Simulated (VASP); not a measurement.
# What PBE and r²SCAN cost for Si8NO15

The system is a supercell of composition Si8NO15 with a charge of −1 per cell. A run at the r²SCAN level (24 atoms, 4×2×3 k mesh) finished in 3.2 min in VASP, on one NVIDIA H100 GPU and 1 MPI rank on an AMD EPYC 7R13 (Zen 3).

Cell: 24 atoms, edges of 6.933, 13.867 and 6.933 Å, angles of 85.1°, 110° and 138.1°, 16.79 Å³ per atom. Single points with forces and stress, computed with VASP 6.6.1. Settings: plane waves to 520 eV with PAW (N, O, Si); a 4×2×3 k mesh; no spin polarisation.

| Method | Largest force (eV/Å) | Wall time | Hardware | Notes |
| --- | --- | --- | --- | --- |
| PBE | 0.054 | 20 min | 1 MPI rank, Intel Xeon Platinum 8488C (Sapphire Rapids) |  |
| r²SCAN | 0.429 | 3.2 min | 1 × NVIDIA H100 + 1 MPI rank, AMD EPYC 7R13 (Zen 3) | also field gradients |

No ratio is drawn from the two times, since the runs differ in hardware and settings. The time of r²SCAN includes a first step with PBE, which took 57 s. A busy host probably lengthened the run of r²SCAN.

Each step of the r²SCAN run was launched with `mpirun -np 1 vasp_std > vasp.out`.

Each time is the wall time of a single run on a host shared with other jobs, which makes it rough. Other jobs may have used the GPU too. The results hold for the settings shown, and need not be converged.
